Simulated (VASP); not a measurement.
# Be: results and run times by method

The system is a crystal of composition Be. A relaxation of cell and atoms at the r²SCAN-D4 level (1 atom, 12×12×12 k mesh) needed 45 s in VASP, with 1 MPI rank on an Intel Xeon. Every run below took under a minute.

Starting cell: 1 atom, space group Pm-3m, edges of 2.070 Å, angles of 90°, 8.87 Å³ per atom. Relaxations of cell and atoms, run with VASP 6.6.1. Settings: no spin polarisation.

| Method | Basis | k mesh | Relaxed volume (Å³/atom) | Gap (eV) | Wall time | Hardware |
| --- | --- | --- | --- | --- | --- | --- |
| LDA | PAW (Be), 600 eV | 22×22×22 | 9.85 | none | 31 s | 1 MPI rank, Intel Xeon Platinum 8481C (Sapphire Rapids) |
| PBE | PAW (Be), 600 eV | 19×19×19 | 10.28 | none | 12 s | 1 MPI rank, Intel Xeon Platinum 8481C (Sapphire Rapids) |
| r²SCAN-D4 | PAW (Be), 660 eV | 12×12×12 | 10.31 | none | 45 s | 1 MPI rank, Intel Xeon |

No ratio to PBE is drawn for r²SCAN-D4, since the runs differ in hardware and settings. The time of r²SCAN-D4 includes a first relaxation with PBE, which took 7.2 s.

Each step of the r²SCAN-D4 run was launched with `mpirun -np 1 vasp_std > vasp.out`.

Each time is the wall time of a single run on a shared host, where other jobs can slow it. Results belong to these settings; their convergence is not shown here.
